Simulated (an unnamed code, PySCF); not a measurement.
# C2H6OSi: results and run times by method

C2H6OSi (SMILES C=CO[SiH3]) has 10 atoms, and is taken here as neutral and with spin multiplicity 1. An NMR calculation at the B3LYP/pcSseg-2 level (235 basis functions) finished in 17 s in PySCF, on 1 thread of an Intel Xeon Platinum 8488C (Sapphire Rapids).

Neighbour distances include: Si–O 1.68 Å, C–O 1.35 Å, C–C 1.34 Å, Si–H 1.49 Å. NMR calculations, run with PySCF 2.14.0 (with in-house routines). Settings: pcSseg-2 (235 functions); density fitting.

| Method | Mean C shielding (ppm) | Mean H shielding (ppm) | HOMO–LUMO gap (eV) | Wall time | Hardware |
| --- | --- | --- | --- | --- | --- |
| B97-D | 55.7 | 26.40 | 5.15 | 26 s | 1 thread, Intel Xeon Platinum 8488C (Sapphire Rapids) |
| PBE | 52.1 | 26.05 | 5.03 | 25 s | 1 thread, Intel Xeon Platinum 8488C (Sapphire Rapids) |
| B3LYP | 50.3 | 26.39 | 6.61 | 17 s | 1 thread, Intel Xeon Platinum 8488C (Sapphire Rapids) |
| PBE0 | 54.9 | 26.19 | 7.04 | 24 s | 1 thread, Arm Neoverse V2 |

At the same numerical settings on the same kind of machine, B3LYP took about 0.68 times as long as PBE. A ratio under one can come from fewer iterations or a quieter host. No ratio to PBE is drawn for PBE0, since the runs differ in hardware.

Another geometry was used too. Neighbour distances include: Si–O 1.63 Å, C–O 1.35 Å, C–C 1.32 Å, Si–H 1.45 to 1.47 Å. Single point, run with the unnamed code. Settings: def2-SVP (90 functions); no search from other starts; r²SCAN-D4 on 2 threads of an Arm Neoverse V2. Result: energy −444.20124 hartree.

The r²SCAN-D4/def2-SVP run was launched with `dft run input.yaml --threads 2 --pin off --max-ram 4350MiB --events-out events.jsonl --progress --plain --runs-dir runs`.

Each time is the wall time of a single run on a shared host, where other jobs can slow it. The unnamed code was a development build of December 2026. Results belong to these settings; their convergence is not shown here.
